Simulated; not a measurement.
# What BLYP and CCSD(T) cost for C2H5BrSi

C2H5BrSi (SMILES C=C[SiH2]Br) has 9 atoms, and is taken here as neutral and with spin multiplicity 1. A run at the CCSD(T)/def2-TZVPP level (222 basis functions) took 55 s, on 4 threads of an Intel Xeon at 2.6 GHz. Every run below took under a minute.

Neighbour distances include: Si–Br 2.23 Å, Si–C 1.85 Å, C–C 1.33 Å, Si–H 1.48 Å. Single points, computed with an electronic-structure code. Each one ran with 4 threads of an Intel Xeon at 2.6 GHz.

| Method | Basis | Energy (hartree) | Correlation energy (hartree) | HOMO–LUMO gap (eV) | Dipole (D) | Wall time | Notes |
| --- | --- | --- | --- | --- | --- | --- | --- |
| BLYP-D4 | def2-TZVPP (222 functions) | −2942.92537 | – | 4.96 | – | 1.4 s |  |
| revPBE-D4 | def2-TZVPP (222 functions) | −2942.64446 | – | 5.01 | – | 1.4 s |  |
| B97M-V | def2-TZVPP (222 functions) | −2942.39645 | – | 5.59 | – | 4.8 s |  |
| r²SCAN-D4 | def2-TZVPP (222 functions) | −2942.84033 | – | 5.48 | 2.04 | 2.7 s | also forces |
| HSE06-D4 | def2-TZVPP (222 functions) | −2942.40918 | – | 6.40 | – | 2.5 s |  |
| PBE0-D4 | def2-TZVPP (222 functions) | −2942.41663 | – | 7.17 | – | 2.2 s |  |
| r²SCAN0-D4 | def2-TZVPP (222 functions) | −2942.82916 | – | 7.48 | – | 3.4 s |  |
| PBE-QIDH | def2-TZVPP (222 functions) | −2942.00518 | – | – | – | 4.0 s | 16 frozen orbitals |
| MP2 | def2-QZVPP (423 functions) | −2941.19907 | −1.06838 | – | – | 15 s | 16 frozen orbitals |
| RPA@PBE | def2-TZVPP (222 functions) | −2941.20303 | −1.18446 | – | – | 2.8 s | 16 frozen orbitals |
| CCSD(T) | def2-TZVPP (222 functions) | −2940.85821 | −0.78948 | – | – | 55 s | 16 frozen orbitals |

On like hardware and at like settings, PBE-QIDH/def2-TZVPP took about 3.0 times as long as BLYP-D4/def2-TZVPP, RPA@PBE/def2-TZVPP about 2.1 times and CCSD(T)/def2-TZVPP about 40 times. No ratio to BLYP-D4/def2-TZVPP is drawn for r²SCAN-D4/def2-TZVPP or MP2/def2-QZVPP, since the runs differ in settings.

The CCSD(T)/def2-TZVPP run was launched with `dft run in.yaml --threads 4 --pin off --events-out ev --progress --plain --max-ram 10444MiB`.

Each time is the wall time of a single run on a shared host, where other jobs can slow it. The program was a development build of December 2026, and later builds may differ in speed. Unless noted, its times include a search for a lower state from other starts. Results belong to these settings; their convergence is not shown here.
